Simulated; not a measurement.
How long does r²SCAN take for Hf2FeRh?

The system is a crystal of composition Hf2FeRh. A relaxation of cell and atoms at the r²SCAN level (4 atoms, 12×12×12 k mesh) needed 6.7 min, on 1 thread of an Arm Neoverse V2. Every run below took under ten minutes.

Starting cell: 4 atoms, space group Fm-3m, edges of 4.536 Å, angles of 60°, 16.49 Å³ per atom. Relaxations of cell and atoms, run with an electronic-structure code. Further output: populations. Settings: a 12×12×12 k mesh; spin-polarised. Each one ran with 1 thread of an Arm Neoverse V2.

Method  Basis        Relaxed volume (Å³/atom)  Gap (eV)  Net moment (μB)  Wall time
PBE     PAW, 420 eV  16.72                     none      0.91             3.1 min
r²SCAN  PAW, 500 eV  16.60                     none      1.03             6.7 min

No ratio is drawn from the two times, since the runs differ in settings.

The r²SCAN run was launched with:
    dft run input.yaml --threads 1 --pin off --max-ram 2560MiB --backend cpu --events-out ev --progress --plain --runs-dir out

Times are wall-clock times, each measured once on a host shared with other jobs, which makes it rough. The times of the program are those of a development build of December 2026. With spin, its times can include a search for a lower state. Some runs may not have reached the lowest state. Results belong to these settings; their convergence is not shown here.
